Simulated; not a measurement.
MgS at 2 levels of theory: results, times and hardware

The system is a periodic cell of composition MgS. A run at the HSE06 level (216 atoms, 1×1×1 k mesh) needed 11 min, on one NVIDIA GB300 GPU and 8 threads of an Arm Neoverse V2.

Cell: 216 atoms, space group F-43m, edges of 16.955 Å, angles of 90°, 22.56 Å³ per atom. Single points with forces, populations and analysis of states, run with an electronic-structure code. Settings: a 1×1×1 k mesh; no spin polarisation. Each run used one NVIDIA GB300 GPU and 8 threads of an Arm Neoverse V2.

Method  Basis        Gap (eV)  Wall time
r²SCAN  PAW, 500 eV  4.17      30 s
HSE06   PAW, 420 eV  4.56      11 min

No cost ratio is given, since the runs differ in settings.

Times are wall-clock times, each measured once on a host shared with other jobs, which makes it rough. Other jobs may have used the GPU too. The program was a development build of December 2026, and later builds may differ in speed. Gaps are read on the k mesh, which can miss the band edges. The results hold for the settings shown, and need not be converged.
